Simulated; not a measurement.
# How long does HSE06 take for TiSiO4?

The system is a crystal of composition TiSiO4. A run at the HSE06 level (12 atoms, 4×4×2 k mesh) took 59 s, on one NVIDIA H100 GPU and 2 threads of an AMD EPYC 7R13 (Zen 3).

Cell: 12 atoms, space group P2_1/m, edges of 5.329, 3.496 and 6.495 Å, angles of 90°, 103.4° and 90°, 9.81 Å³ per atom. Single points with forces, stress and bands on a path, computed with an electronic-structure code. Settings: no spin polarisation. Each one ran with one NVIDIA H100 GPU and 2 threads of an AMD EPYC 7R13 (Zen 3).
- PBE (plane waves to 420 eV with PAW; 6×8×4 mesh): 28 s; gap 2.94 eV, pressure 6.5 GPa, largest force 0.268 eV/Å
- r²SCAN (plane waves to 500 eV with PAW; 6×8×4 mesh): 14 s; gap 3.31 eV, pressure 0.0 GPa, largest force 0.001 eV/Å
- HSE06 (plane waves to 420 eV with PAW; 4×4×2 mesh): 59 s; gap 4.66 eV, pressure −2.0 GPa, largest force 0.388 eV/Å
- PBE0 (plane waves to 420 eV with PAW; 4×4×2 mesh): 56 s; gap 5.43 eV, pressure −2.1 GPa, largest force 0.390 eV/Å

No ratio to PBE is drawn for r²SCAN, HSE06 or PBE0, since the runs differ in settings.

Starting cell: 12 atoms, space group P2_1/m, edges of 5.447, 3.571 and 6.510 Å, angles of 90°, 103.9° and 90°, 10.24 Å³ per atom. Relaxation of cell and atoms, run with an electronic-structure code. Further output: fields on a grid. Settings: plane waves to 500 eV with PAW; a 4×6×4 k mesh; no spin polarisation. r²SCAN took 43 s on one NVIDIA H100 GPU and 2 threads of an AMD EPYC 7R13 (Zen 3). Result: relaxed volume 9.81 Å³/atom, gap 3.31 eV.

Times are wall-clock times, each measured once on a shared host, where other jobs can slow it. Other jobs may have used the GPU too. The program was a development build of December 2026, and later builds may differ in speed. Gaps are read on the k mesh, which can miss the band edges. The results hold for the settings shown, and need not be converged.
